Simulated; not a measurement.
# Timings for Mg2Fe: PBE and r²SCAN

The system is a crystal of composition Mg2Fe. A relaxation of cell and atoms at the r²SCAN level (6 atoms, 8×8×12 k mesh) finished in 18 min, on 1 thread of an Arm Neoverse V2.

Starting cell: 6 atoms, space group Cmcm, edges of 7.711, 7.711 and 3.125 Å, angles of 90°, 90° and 144.6°, 17.92 Å³ per atom. Relaxations of cell and atoms, computed with an electronic-structure code. Further output: populations. Settings: an 8×8×12 k mesh; spin-polarised.
- PBE (plane waves to 420 eV with PAW): 16 min on 1 thread of an Intel Xeon Platinum 8259CL (Cascade Lake); relaxed volume 17.99 Å³/atom, no gap, net moment 4.52 μB
- r²SCAN (plane waves to 500 eV with PAW): 18 min on 1 thread of an Arm Neoverse V2; relaxed volume 17.99 Å³/atom, no gap, net moment 5.12 μB

No ratio is drawn from the two times, since the runs differ in hardware and settings.

The r²SCAN run was launched with `dft run input.yaml --threads 1 --pin off --max-ram 3072MiB --backend cpu --events-out ev --progress --plain --runs-dir out`.

Times are wall-clock times, each measured once on a host shared with other jobs, which makes it rough. The times of the program are those of a development build of December 2026. With spin, its times can include a search for a lower state. Some runs may not have reached the lowest state. Results belong to these settings; their convergence is not shown here.
